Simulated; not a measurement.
# AlSi2HF: results and run times by method

AlSi2HF has 5 atoms, and is taken here with a charge of −1 and with spin multiplicity 1. A run at the CCSD(T)/def2-SVPD level (103 basis functions) needed 11 s, on 1 thread of an Arm Neoverse V1. Every run below took under a minute.

Neighbour distances: Si–Si 2.15 Å, Al–Si 2.48 to 2.57 Å, Al–F 1.72 Å, Al–H 1.61 Å. Single points, run with an electronic-structure code. Each one ran with 1 thread of an Arm Neoverse V1.

| Method | Basis | Energy (hartree) | Correlation energy (hartree) | HOMO–LUMO gap (eV) | Wall time | Notes |
| --- | --- | --- | --- | --- | --- | --- |
| PBE0 | def2-TZVPD (178 functions) | −921.56097 | – | 2.81 | 13 s | also forces |
| MP2 | def2-TZVPPD (201 functions) | −920.48656 | −0.56914 | – | 8.1 s | 16 frozen orbitals |
| CCSD(T) | def2-SVPD (103 functions) | −920.03321 | −0.51535 | – | 11 s | 16 frozen orbitals |

No ratio to PBE0/def2-TZVPD is drawn for MP2/def2-TZVPPD or CCSD(T)/def2-SVPD, since the runs differ in settings.

Another geometry was used too. Neighbour distances: Si–Si 2.19 Å, Al–Si 2.43 Å, Al–F 1.74 Å, Al–H 1.71 Å. Single point, run with an electronic-structure code. Settings: def2-SVPD (103 functions); no search from other starts. r²SCAN-D4 took 3.6 s on 1 thread of an Arm Neoverse V1. Result: energy −921.49141 hartree.

The CCSD(T)/def2-SVPD run was launched with `dft run input.yaml --threads 1 --pin off --max-ram 2610MiB --events-out events.jsonl --progress --plain --runs-dir runs`.

Times are wall-clock times, each measured once on a shared host, where other jobs can slow it. The times of the program are those of a development build of December 2026. Unless noted, its times include a search for a lower state from other starts. The results hold for the settings shown, and need not be converged.
